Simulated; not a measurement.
# Timings for C4H12Sn: PBE, CCSD(T) and more

C4H12Sn has 17 atoms, and is taken here with a charge of +1 and with spin multiplicity 2. A run at the CCSD(T)/def2-SVP level (142 basis functions) needed 12 s, on one NVIDIA H100 GPU and 2 threads of an AMD EPYC 7R13 (Zen 3), building on an earlier run. Every run below took under a minute.

Neighbour distances: Sn–C 2.16 to 2.17 Å, C–C 1.53 Å, Sn–H 1.73 Å, C–H 1.10 Å. Single points, run with an electronic-structure code. Settings: unrestricted; no search from other starts; core potential.
- PBE-D4 (def2-TZVP, 246 functions; started from an earlier run): 8.0 s on 2 threads of an AMD EPYC 7R13 (Zen 3); energy −373.43554 hartree
- HF (def2-TZVP, 246 functions; started from an earlier run): 11 s on 2 threads of an AMD EPYC 7R13 (Zen 3); energy −371.53978 hartree
- PBE0-D4 (def2-TZVP, 246 functions): 18 s on 2 threads of an AMD EPYC 7R13 (Zen 3); energy −373.47186 hartree
- CCSD(T) (def2-SVP, 142 functions; 8 frozen orbitals; started from an earlier run): 12 s on one NVIDIA H100 GPU and 2 threads of an AMD EPYC 7R13 (Zen 3); energy −372.13500 hartree, correlation energy −0.78236 hartree

No ratio to PBE-D4/def2-TZVP is drawn for PBE0-D4/def2-TZVP or CCSD(T)/def2-SVP, since the runs differ in hardware or settings.

The CCSD(T)/def2-SVP run was launched with `dft run in.yaml --threads 2 --pin off --events-out ev --progress --plain --max-ram 32768MiB --backend cuda --devices 0, --max-vram 18GiB`.

Each time is the wall time of a single run on a host shared with other jobs, which makes it rough. Other jobs may have used the GPU too. The program was a development build of December 2026, and later builds may differ in speed. Results belong to these settings; their convergence is not shown here.
